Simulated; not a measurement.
# CHSi2Sn at 4 levels of theory: results, times and hardware

CHSi2Sn (SMILES C1=[Si]2[Sn]=[Si]12) has 5 atoms, and is taken here as neutral and with spin multiplicity 2. A run at the CCSD(T)/def2-SVP level (81 basis functions) needed 21 s, on 1 thread of an Intel Xeon 6975P-C (Granite Rapids).

Neighbour distances: Sn–Si 2.69 Å, Si–Si 2.48 Å, Si–C 1.79 Å, C–H 1.09 Å. Single points, computed with an electronic-structure code. Settings: unrestricted; core potential. Each one ran with 1 thread of an Intel Xeon 6975P-C (Granite Rapids).

| Method | Basis | Energy (hartree) | Correlation energy (hartree) | Wall time | Notes |
| --- | --- | --- | --- | --- | --- |
| PBE0 | def2-TZVPD (188 functions) | −831.68868 | – | 18 s | also forces |
| MP2 | def2-TZVPP (179 functions) | −830.28728 | −0.65997 | 44 s | 15 frozen orbitals |
| CCSD(T) | def2-SVP (81 functions) | −829.81902 | −0.44383 | 21 s | 15 frozen orbitals |

No ratio to PBE0/def2-TZVPD is drawn for MP2/def2-TZVPP or CCSD(T)/def2-SVP, since the runs differ in settings. ⟨S²⟩ of the unrestricted determinant reaches 1.07, against 0.75 for a pure spin state.

Another geometry was used too. Neighbour distances: Sn–Si 2.62 Å, Si–Si 2.63 Å, Si–C 1.82 Å, C–H 1.08 Å. Single point, run with an electronic-structure code. Settings: def2-SVP (81 functions); unrestricted; no search from other starts; core potential. r²SCAN-D4 took 3.3 s on 1 thread of an Intel Xeon 6975P-C (Granite Rapids). Result: energy −831.72486 hartree.

The CCSD(T)/def2-SVP run was launched with `dft run input.yaml --threads 1 --pin off --max-ram 2610MiB --events-out events.jsonl --progress --plain --runs-dir runs`.

Times are wall-clock times, each measured once on a host shared with other jobs, which makes it rough. The times of the program are those of a development build of December 2026. Unless noted, its times include a search for a lower state from other starts. The results hold for the settings shown, and need not be converged.
